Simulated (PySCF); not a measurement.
C3H9Tm: results and run times by method

C3H9Tm has 13 atoms, and is taken here with a charge of −1 and with spin multiplicity 1. A run at the TPSS level (118 basis functions) needed 12 s in PySCF, on 2 threads of an Intel Xeon 6975P-C (Granite Rapids), building on an earlier run. Every run below took under a minute.

Neighbour distances: Tm–C 2.64 Å, C–H 1.11 Å. Single points with forces, computed with PySCF 2.14.0. Settings: Tm lcecp-0-SVP with ECP59, C def2-SVP, H def2-SVP (118 functions); density fitting; 13 f electrons in the core, outside the multiplicity; started from an earlier run. Each one ran with 2 threads of an Intel Xeon 6975P-C (Granite Rapids).

Method  Energy (hartree)  HOMO–LUMO gap (eV)  Wall time
revPBE  −152.08249        2.34                7.4 s
TPSS    −152.11686        2.57                12 s

No cost ratio is given, because of a start from an earlier run. The highest filled level lies above zero in at least one run, where the extra charge is then held only by the finite basis.

The TPSS run was launched with:
    OMP_NUM_THREADS=2 python run.py

Each time is the wall time of a single run on a shared host, where other jobs can slow it. The results hold for the settings shown, and need not be converged.
